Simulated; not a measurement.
# What HF and r²SCAN cost for MgAlBH3OF

MgAlBH3OF (SMILES [F][Mg][BH][O][AlH2]) has 8 atoms, and is taken here as neutral and with spin multiplicity 1. A run at the r²SCAN-D4/def2-SVP level (93 basis functions) needed 3.3 s, on 1 thread of an Arm Neoverse V2. Every run below took under ten seconds.

Neighbour distances include: Al–O 1.67 Å, Mg–F 1.71 Å, Mg–B 2.06 Å, B–O 1.34 Å. Single points, computed with an electronic-structure code. Hardware for each run: 1 thread of an Arm Neoverse V2.

| Method | Basis | Energy (hartree) | Wall time | Notes |
| --- | --- | --- | --- | --- |
| r²SCAN-D4 | def2-SVP (93 functions) | −643.86490 | 3.3 s | no search from other starts |
| HF | STO-3G (36 functions) | −634.21049 | 0.20 s |  |

No cost ratio is given, since the runs differ in settings.

The r²SCAN-D4/def2-SVP run was launched with `dft run input.yaml --threads 1 --pin off --max-ram 2610MiB --events-out events.jsonl --progress --plain --runs-dir runs`.

Times are wall-clock times, each measured once on a host shared with other jobs, which makes it rough. The times of the program are those of a development build of December 2026. Unless noted, its times include a search for a lower state from other starts. Results belong to these settings; their convergence is not shown here.
